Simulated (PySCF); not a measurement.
# C5H3: results and run times by method

C5H3 (SMILES C#C[c+]1cc1) has 8 atoms, and is taken here with a charge of +1 and with spin multiplicity 1. A run at the ωB97X-D3(BJ)/ma-def2-SVP level (105 basis functions) finished in 4.1 s in PySCF, on 1 thread of an Arm Neoverse N1. Every run below took under a minute.

Neighbour distances: C–C 1.22 to 1.38 Å, C–H 1.08 to 1.09 Å. Single point, run with PySCF 2.14.0 (with in-house routines). Settings: ma-def2-SVP (105 functions); density fitting. ωB97X-D3(BJ) took 4.1 s on 1 thread of an Arm Neoverse N1. Result: energy −191.83162 hartree, HOMO–LUMO gap 10.27 eV.

Another geometry was used too. Neighbour distances: C–C 1.21 to 1.40 Å, C–H 1.06 to 1.07 Å. Single point, computed with PySCF 2.14.0. Settings: 6-311G(2df,2pd) (192 functions). HF took 19 s on 1 thread of an Arm Neoverse V1. Result: energy −190.73969 hartree, HOMO–LUMO gap 12.46 eV.

Each time is the wall time of a single run on a host shared with other jobs, which makes it rough. The results hold for the settings shown, and need not be converged.
